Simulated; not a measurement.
# What PBE and RPA@PBE cost for W3P3

W3P3 has 6 atoms, and is taken here as neutral and with spin multiplicity 2. A run at the RPA@PBE/def2-TZVP level (231 basis functions) needed 17 s, on 4 threads of an Arm Neoverse V2, building on an earlier run. Every run below took under a minute.

Neighbour distances: W–W 2.39 to 2.47 Å, W–P 2.34 to 2.47 Å. Single points, run with an electronic-structure code. Settings: def2-TZVP (231 functions); unrestricted; no search from other starts; core potential; started from an earlier run. Hardware for each run: 4 threads of an Arm Neoverse V2.

| Method | Energy (hartree) | Correlation energy (hartree) | Dipole (D) | Wall time | Notes |
| --- | --- | --- | --- | --- | --- |
| PBE-D4 | −1225.15638 | – | – | 8.5 s |  |
| B97M-V | −1225.16269 | – | – | 36 s |  |
| r²SCAN-D4 | −1225.48543 | – | – | 22 s |  |
| LC-ωPBE | −1225.04188 | – | – | 31 s |  |
| PBE0-D4 | −1225.03410 | – | 2.89 | 19 s | also forces |
| MP2 | −1223.07175 | −1.74579 | – | 15 s | 15 frozen orbitals |
| RPA@PBE | −1223.55024 | −2.36762 | – | 17 s | 15 frozen orbitals |

No ratio to PBE-D4 is drawn for the higher levels, because of different settings or a start from an earlier run. ⟨S²⟩ of the unrestricted determinant reaches 2.25, against 0.75 for a pure spin state.

The RPA@PBE run was launched with `dft run in.yaml --threads 4 --pin off --events-out ev --progress --plain --max-ram 4787MiB`.

Each time is the wall time of a single run on a host shared with other jobs, which makes it rough. The times of the program are those of a development build of December 2026. The results hold for the settings shown, and need not be converged.
